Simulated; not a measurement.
# How long does CCSD(T) take for GeNH6?

GeNH6 has 8 atoms, and is taken here with a charge of +1 and with spin multiplicity 1. A run at the CCSD(T)/def2-TZVPP level (163 basis functions) finished in 32 s, on 2 threads of an Arm Neoverse V1. Every run below took under a minute.

Neighbour distances: Ge–N 2.01 Å, Ge–H 1.52 Å, N–H 1.02 Å. Single points, computed with an electronic-structure code. Settings: def2-TZVPP (163 functions). Hardware for each run: 2 threads of an Arm Neoverse V1.
- PBE-D4: 1.4 s; energy −2134.75261 hartree
- r²SCAN-D4: 3.4 s; energy −2135.10192 hartree
- B3LYP-D4: 2.4 s; energy −2135.20396 hartree
- PBE0-D4: 1.9 s; energy −2134.81720 hartree, HOMO–LUMO gap 9.52 eV
- ωB97M-V: 7.5 s; energy −2134.98742 hartree
- CCSD(T) (10 frozen orbitals): 32 s; energy −2133.64121 hartree, correlation energy −0.52241 hartree

On like hardware and at like settings, r²SCAN-D4 took about 2.4 times as long as PBE-D4, ωB97M-V about 5.4 times and CCSD(T) about 23 times.

The CCSD(T) run was launched with `dft run in.yaml --threads 2 --pin off --events-out ev --progress --plain --max-ram 4352MiB`.

Each time is the wall time of a single run on a shared host, where other jobs can slow it. The program was a development build of December 2026, and later builds may differ in speed. Unless noted, its times include a search for a lower state from other starts. The results hold for the settings shown, and need not be converged.
